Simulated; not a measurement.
# C5H7PSi at 3 levels of theory: results, times and hardware

C5H7PSi (SMILES [SiH3]c1cccpc1) has 14 atoms, and is taken here as neutral and with spin multiplicity 1. A run at the CCSD(T)/def2-SVP level (141 basis functions) finished in 21 s, on 4 threads of an Arm Neoverse V1. Every run below took under a minute.

Neighbour distances include: C–P 1.74 to 1.75 Å, Si–C 1.89 Å, C–C 1.39 to 1.41 Å, Si–H 1.49 Å. Single points, computed with an electronic-structure code. Each one ran with 4 threads of an Arm Neoverse V1.
- MP2 (def2-TZVPP, 337 functions; 15 frozen orbitals): 11 s; energy −824.21613 hartree, correlation energy −1.06313 hartree
- CCSD(T) (def2-SVP, 141 functions; 15 frozen orbitals): 21 s; energy −823.69133 hartree, correlation energy −0.96792 hartree

No ratio is drawn from the two times, since the runs differ in settings.

Another geometry was used too. Neighbour distances include: C–P 1.73 Å, Si–C 1.89 Å, C–C 1.38 to 1.39 Å, Si–H 1.46 to 1.47 Å. Single point, computed with an electronic-structure code. Settings: def2-SVP (141 functions); no search from other starts. r²SCAN-D4 took 3.3 s on 2 threads of an Intel Xeon Platinum 8375C (Ice Lake). Result: energy −825.06247 hartree, HOMO–LUMO gap 4.28 eV.

The CCSD(T)/def2-SVP run was launched with `dft run input.yaml --threads 4 --pin off --max-ram 7830MiB --events-out events.jsonl --progress --plain --runs-dir runs`.

Each time is the wall time of a single run on a host shared with other jobs, which makes it rough. The times of the program are those of a development build of December 2026. Unless noted, its times include a search for a lower state from other starts. The results hold for the settings shown, and need not be converged.
